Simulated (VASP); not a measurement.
The cost of calculations on Li2CSbPO7

The system is a periodic cell of composition Li2CSbPO7. A run at the r²SCAN level (24 atoms, 5×4×3 k mesh) needed 29 min in VASP, with 4 MPI ranks on an Intel Xeon Platinum 8375C (Ice Lake).

Cell: 24 atoms, space group P2_1, edges of 5.146, 6.989 and 8.845 Å, angles of 90°, 96.9° and 90°, 13.16 Å³ per atom. Single points with forces, stress and field gradients, computed with VASP 6.6.1. Settings: a 5×4×3 k mesh; no spin polarisation.

Method  Basis                             Gap (eV)  Pressure (GPa)  Largest force (eV/Å)  Wall time  Hardware
PBE     PAW (C, Li_sv, O, P, Sb), 650 eV  3.28      −0.6            0.266                 7.0 min    1 × NVIDIA H100 + 1 MPI rank, AMD EPYC 7R13 (Zen 3)
r²SCAN  PAW (C, Li_sv, O, P, Sb), 720 eV  3.55      −4.5            0.881                 29 min     4 MPI ranks, Intel Xeon Platinum 8375C (Ice Lake)

No cost ratio is given, since the runs differ in hardware and settings. The time of r²SCAN includes a first step with PBE, which took 5.2 min.

Each step of the r²SCAN run was launched with:
    mpirun -np 4 vasp_std > vasp.out

Times are wall-clock times, each measured once on a shared host, where other jobs can slow it. Other jobs may have used the GPU too. Gaps are read on the k mesh, which can miss the band edges. The results hold for the settings shown, and need not be converged.
